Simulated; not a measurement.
# The cost of calculations on Hf16HO31

The system is a supercell of composition Hf16HO31 with a charge of +1 per cell. A run at the HSE06 level (48 atoms, 1×1×1 shifted k mesh) needed 39 s, on one NVIDIA H100 GPU and 5 threads of an AMD EPYC 7R13 (Zen 3).

Cell: 48 atoms, edges of 10.192, 10.353 and 5.271 Å, angles of 90°, 99.6° and 90°, 11.42 Å³ per atom. Single points with forces, populations and analysis of states, run with an electronic-structure code. Settings: a 1×1×1 shifted k mesh; no spin polarisation; symmetry off. Hardware for each run: one NVIDIA H100 GPU and 5 threads of an AMD EPYC 7R13 (Zen 3).

| Method | Basis | Gap (eV) | Largest force (eV/Å) | Wall time |
| --- | --- | --- | --- | --- |
| r²SCAN | PAW, 500 eV | 1.69 | 0.686 | 17 s |
| HSE06 | PAW, 420 eV | 2.39 | 0.812 | 39 s |

No cost ratio is given, since the runs differ in settings. At one k point in this cell, the results of HSE06 may be off. The forces show that the atoms are well away from equilibrium. A busy host probably lengthened the run of r²SCAN.

The HSE06 run was launched with `dft run in.yaml --threads 5 --pin off --max-ram 61750MiB --runs-dir r --events-out ev --progress --plain --backend cuda --devices 0, --max-vram 37GiB`.

Times are wall-clock times, each measured once on a host shared with other jobs, which makes it rough. Other jobs may have used the GPU too. The times of the program are those of a development build of December 2026. Gaps lie between the cell's highest filled and lowest empty level on the k mesh. The 1×1×1 mesh is coarse, and a denser one would cost more. The results hold for the settings shown, and need not be converged.
